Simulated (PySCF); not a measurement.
# What BHandHLYP and CAM-B3LYP cost for C6H6FN

C6H6FN (SMILES C=C(F)CC=CC#N) has 14 atoms, and is taken here as neutral and with spin multiplicity 1. An NMR calculation at the CAM-B3LYP/IGLO-II level (212 basis functions) needed 30 s in PySCF, on 1 thread of an Arm Neoverse V2. Every run below took under a minute.

Neighbour distances: C–F 1.35 Å, C–N 1.15 Å, C–C 1.32 to 1.50 Å, C–H 1.07 to 1.09 Å. NMR calculations, computed with PySCF 2.14.0 (with in-house routines). Settings: density fitting. Hardware for each run: 1 thread of an Arm Neoverse V2.

| Method | Basis | Mean C shielding (ppm) | Mean H shielding (ppm) | HOMO–LUMO gap (eV) | Wall time | Notes |
| --- | --- | --- | --- | --- | --- | --- |
| BHandHLYP | def2-SVP (142 functions) | 87.1 | 27.41 | 8.34 | 12 s |  |
| CAM-B3LYP | IGLO-II (212 functions) | 69.6 | 27.43 | 8.62 | 30 s | also field gradients |
| WP04 | pcSseg-0 (84 functions) | 62.7 | 28.60 | 5.19 | 7.6 s |  |

No ratio to BHandHLYP/def2-SVP is drawn for CAM-B3LYP/IGLO-II or WP04/pcSseg-0, since the runs differ in settings.

Each time is the wall time of a single run on a shared host, where other jobs can slow it. Results belong to these settings; their convergence is not shown here.
